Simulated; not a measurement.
Ta36BN60: results and run times by method

The system is a supercell of composition Ta36BN60 with a charge of +2 per cell. A run at the r²SCAN level (97 atoms, 1×1×1 k mesh) took 34 s, on 8 threads of an Intel Xeon Platinum 8375C (Ice Lake). Every run below took under five minutes.

Cell: 97 atoms, edges of 11.632, 10.924 and 10.235 Å, angles of 90°, 90° and 110.8°, 12.53 Å³ per atom. Single points with forces, run with an electronic-structure code. Settings: spin-polarised; total moment held. Each one ran with 8 threads of an Intel Xeon Platinum 8375C (Ice Lake).

Method  Basis                         k mesh         Gap (eV)  Largest force (eV/Å)  Net moment (μB)  Wall time  Notes
PBEsol  PAW (an earlier set), 420 eV  2×2×2 shifted  0.04      0.289                 1.00             2.5 min    started from an earlier run; also populations, field gradients and analysis of states
r²SCAN  PAW (an earlier set), 500 eV  1×1×1          0.13      0.310                 1.00             34 s

No cost ratio is given, since the runs differ in settings.

The r²SCAN run was launched with:
    dft run input.yaml --threads 8 --pin off --max-ram 19783MiB --backend cpu --events-out ev --progress --plain --runs-dir out

Each time is the wall time of a single run on a shared host, where other jobs can slow it. The program was a development build of December 2026, and later builds may differ in speed. With spin, its times can include a search for a lower state. Gaps lie between the cell's highest filled and lowest empty level on the k mesh. Results belong to these settings; their convergence is not shown here.
